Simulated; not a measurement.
# The cost of calculations on NH3SO

NH3SO has 6 atoms, and is taken here as neutral and with spin multiplicity 1. A run at the r²SCAN-D4/def2-SVP level (61 basis functions) took 1.2 s, on 1 thread of an Arm Neoverse V2. Every run below took under ten seconds.

Neighbour distances: S–O 1.70 Å, N–S 1.43 Å, O–H 0.96 Å. No bond of normal length joins NHSO, H and H, which come within 0.78 Å. Single points, computed with an electronic-structure code. Each one ran with 1 thread of an Arm Neoverse V2.

| Method | Basis | Energy (hartree) | Wall time | Notes |
| --- | --- | --- | --- | --- |
| r²SCAN-D4 | def2-SVP (61 functions) | −529.52153 | 1.2 s | no search from other starts |
| HF | STO-3G (22 functions) | −522.25900 | 0.10 s |  |

No ratio is drawn from the two times, since the runs differ in settings.

The r²SCAN-D4/def2-SVP run was launched with `dft run input.yaml --threads 1 --pin off --max-ram 2610MiB --events-out events.jsonl --progress --plain --runs-dir runs`.

Each time is the wall time of a single run on a host shared with other jobs, which makes it rough. The program was a development build of December 2026, and later builds may differ in speed. Unless noted, its times include a search for a lower state from other starts. The results hold for the settings shown, and need not be converged.
